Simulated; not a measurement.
# What BLYP and CCSD(T) cost for CH9AlNPSi

CH9AlNPSi (SMILES C[SiH2]N[PH][AlH2]) has 14 atoms, and is taken here as neutral and with spin multiplicity 1. A run at the CCSD(T)/def2-TZVPP level (314 basis functions) finished in 17 min, on 4 threads of an Arm Neoverse V1.

Neighbour distances include: Al–P 2.32 Å, P–N 1.71 Å, Si–N 1.73 Å, Si–C 1.86 Å. Single points, computed with an electronic-structure code. Each one ran with 4 threads of an Arm Neoverse V1.

| Method | Basis | Energy (hartree) | Correlation energy (hartree) | HOMO–LUMO gap (eV) | Dipole (D) | Wall time | Notes |
| --- | --- | --- | --- | --- | --- | --- | --- |
| BLYP-D4 | def2-TZVPP (314 functions) | −971.60746 | – | 3.12 | – | 3.3 s |  |
| revPBE-D4 | def2-TZVPP (314 functions) | −971.45925 | – | 3.21 | – | 3.4 s |  |
| B97M-V | def2-TZVPP (314 functions) | −971.41872 | – | 3.56 | – | 14 s |  |
| r²SCAN-D4 | def2-TZVPP (314 functions) | −971.50220 | – | 3.62 | 0.98 | 8.0 s | also forces |
| BHLYP-D4 | def2-TZVPP (314 functions) | −971.59691 | – | 6.59 | – | 5.5 s |  |
| HSE06-D4 | def2-TZVPP (314 functions) | −971.13748 | – | 4.17 | – | 6.0 s |  |
| PBE0-D4 | def2-TZVPP (314 functions) | −971.16379 | – | 4.92 | – | 5.5 s |  |
| PBE-QIDH | def2-TZVPP (314 functions) | −970.88250 | – | – | – | 9.0 s | 17 frozen orbitals |
| MP2 | def2-QZVPP (594 functions) | −970.08080 | −0.80277 | – | – | 40 s | 17 frozen orbitals |
| RPA@PBE | def2-TZVPP (314 functions) | −970.51853 | −1.34024 | – | – | 8.0 s | 17 frozen orbitals |
| CCSD(T) | def2-TZVPP (314 functions) | −970.09641 | −0.84953 | – | – | 17 min | 17 frozen orbitals |

At the same numerical settings on the same kind of machine, PBE-QIDH/def2-TZVPP took about 2.7 times as long as BLYP-D4/def2-TZVPP, RPA@PBE/def2-TZVPP about 2.4 times and CCSD(T)/def2-TZVPP about 300 times. No ratio to BLYP-D4/def2-TZVPP is drawn for r²SCAN-D4/def2-TZVPP or MP2/def2-QZVPP, since the runs differ in settings.

The CCSD(T)/def2-TZVPP run was launched with `dft run in.yaml --threads 4 --pin off --events-out ev --progress --plain --max-ram 10444MiB`.

Each time is the wall time of a single run on a shared host, where other jobs can slow it. The times of the program are those of a development build of December 2026. Unless noted, its times include a search for a lower state from other starts. Results belong to these settings; their convergence is not shown here.
